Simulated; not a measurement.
# CH3BiCl2O at 6 levels of theory: results, times and hardware

CH3BiCl2O has 8 atoms, and is taken here with a charge of +1 and with spin multiplicity 2. A run at the MP2/def2-SVP level (105 basis functions) needed 82 s, on 1 thread of an Arm Neoverse V1. Every run below took under five minutes.

Neighbour distances: Bi–Cl 2.44 Å, Bi–O 2.03 Å, C–O 1.41 Å, C–H 1.09 to 1.10 Å. Single points, run with an electronic-structure code. Settings: def2-SVP (105 functions); unrestricted; core potential. Each one ran with 1 thread of an Arm Neoverse V1.

| Method | Energy (hartree) | Correlation energy (hartree) | Wall time | Notes |
| --- | --- | --- | --- | --- |
| PBE | −1249.03720 | – | 73 s |  |
| SVWN5 | −1245.36982 | – | 32 s |  |
| r²SCAN | −1249.49125 | – | 2.3 min |  |
| HF | −1246.38353 | – | 64 s |  |
| PBE0 | −1249.06865 | – | 89 s |  |
| MP2 | −1247.03840 | −0.65487 | 82 s | 16 frozen orbitals |

No ratio to PBE is drawn for r²SCAN, PBE0 or MP2, because of searches for a lower state.

The MP2 run was launched with `dft run job.yaml --threads 1 --pin off --max-ram 2610MiB --events-out events.jsonl --progress --plain --runs-dir runs`.

Each time is the wall time of a single run on a host shared with other jobs, which makes it rough. The times of the program are those of a development build of December 2026. Unless noted, its times include a search for a lower state from other starts. Results belong to these settings; their convergence is not shown here.
